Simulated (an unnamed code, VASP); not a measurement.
# The cost of calculations on Pt14

The system is an interface cell of composition Pt14. A relaxation of the atoms and part of the cell at the r²SCAN level (14 atoms, 12×4×6 k mesh) finished in 7.5 min in the unnamed code, on 4 threads of an Intel Xeon 6975P-C (Granite Rapids).

Starting cell: 14 atoms, edges of 2.786, 8.358 and 10.989 Å, angles of 90°. Relaxation of the atoms and part of the cell, run with the unnamed code. Settings: plane waves to 500 eV with PAW (an earlier set); a 12×4×6 k mesh; no spin polarisation. r²SCAN took 7.5 min on 4 threads of an Intel Xeon 6975P-C (Granite Rapids). Result: no gap.

Another structure of this composition: 14 atoms, edges of 2.807, 8.421 and 11.072 Å, angles of 90°. Single point with forces and stress, run with VASP 6.6.1. Settings: plane waves to 400 eV with PAW (Pt); a 12×4×6 k mesh; no spin polarisation; PBE. Result: no gap, largest force 1.707 eV/Å.

The forces show that the atoms are well away from equilibrium.

The r²SCAN run was launched with `dft run input.yaml --threads 4 --pin off --max-ram 12288MiB --backend cpu --events-out ev --progress --plain --runs-dir out`.

Each time is the wall time of a single run on a shared host, where other jobs can slow it. The unnamed code was a development build of December 2026, and later builds may differ in speed. Results belong to these settings; their convergence is not shown here.
